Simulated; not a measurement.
Timings for C2H8BGaSi: PBE, CCSD(T) and more

C2H8BGaSi (SMILES BC=[CH][GaH][SiH3]) has 13 atoms, and is taken here as neutral and with spin multiplicity 1. A run at the CCSD(T)/def2-TZVPP level (295 basis functions) needed 8.0 s, on one NVIDIA H100 GPU and 2 threads of an AMD EPYC 7R13 (Zen 3). Every run below took under ten seconds.

Neighbour distances include: Ga–Si 2.41 Å, Ga–C 1.99 Å, C–C 1.35 Å, B–C 1.51 Å. Single points, computed with an electronic-structure code. Each run used one NVIDIA H100 GPU and 2 threads of an AMD EPYC 7R13 (Zen 3).

Method     Basis                       Energy (hartree)  Correlation energy (hartree)  HOMO–LUMO gap (eV)  Dipole (D)  Wall time  Notes
PBE-D4     def2-TZVPP (295 functions)  −2319.60961       –                             2.81                1.44        6.0 s      also forces
r²SCAN-D4  def2-TZVPP (295 functions)  −2320.10071       –                             3.29                1.41        5.5 s      also forces
PBE0-D4    def2-TZVPP (295 functions)  −2319.69899       –                             4.82                –           6.5 s
ωB97M-V    def2-TZVPP (295 functions)  −2320.01137       –                             8.82                1.40        8.5 s      also forces
ωB97X-V    def2-TZVPP (295 functions)  −2319.95479       –                             9.19                –           8.0 s
B2PLYP     def2-TZVPP (295 functions)  −2319.61355       –                             –                   –           4.6 s      17 frozen orbitals
MP2        def2-QZVPP (570 functions)  −2318.36924       −1.06330                      –                   –           8.0 s      17 frozen orbitals
CCSD(T)    def2-TZVPP (295 functions)  −2318.12291       −0.87059                      –                   –           8.0 s      17 frozen orbitals

No ratio to PBE-D4/def2-TZVPP is drawn for the higher levels, because of different settings or a GPU on a shared host. A busy host probably lengthened several of these runs.

The CCSD(T)/def2-TZVPP run was launched with:
    dft run in.yaml --threads 2 --pin off --events-out ev --progress --plain --max-ram 32768MiB --backend cuda --devices 0, --max-vram 18GiB

Each time is the wall time of a single run on a shared host, where other jobs can slow it. Other jobs may have used the GPU too. The program was a development build of December 2026, and later builds may differ in speed. Unless noted, its times include a search for a lower state from other starts. Results belong to these settings; their convergence is not shown here.
